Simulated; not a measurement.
# Ga48HO72 at 2 levels of theory: results, times and hardware

The system is a supercell of composition Ga48HO72 with a charge of +1 per cell. A relaxation of the atoms at the HSE06 level (121 atoms, 1×1×1 shifted k mesh) took 81 s, on one NVIDIA GB200 GPU and 8 threads of an Arm Neoverse V2.

Starting cell: 121 atoms, edges of 12.277, 9.142 and 11.621 Å, angles of 90°, 103.7° and 90°, 10.47 Å³ per atom. Relaxation of the atoms, computed with an electronic-structure code. Further output: populations and analysis of states. Settings: plane waves to 420 eV with PAW; a 1×1×1 shifted k mesh; no spin polarisation; symmetry off. HSE06 took 81 s on one NVIDIA GB200 GPU and 8 threads of an Arm Neoverse V2. Result: gap 5.04 eV.

Starting cell: 121 atoms, edges of 12.277, 9.142 and 11.621 Å, angles of 90°, 103.7° and 90°, 10.47 Å³ per atom. Its atoms' positions may differ from those above. Relaxation of the atoms, run with an electronic-structure code. Further output: populations. Settings: plane waves to 420 eV with PAW; a 1×1×1 shifted k mesh; no spin polarisation; symmetry off. PBEsol took 14 s on one NVIDIA GB200 GPU and 8 threads of an Arm Neoverse V2. Result: gap 3.14 eV.

The HSE06 run was launched with `dft run in.yaml --threads 8 --pin off --max-ram 118750MiB --runs-dir r --events-out ev --progress --plain --backend cuda --devices 0, --max-vram 170GiB`.

Each time is the wall time of a single run on a shared host, where other jobs can slow it. Other jobs may have used the GPU too. The program was a development build of December 2026, and later builds may differ in speed. Gaps lie between the cell's highest filled and lowest empty level on the k mesh. Results belong to these settings; their convergence is not shown here.
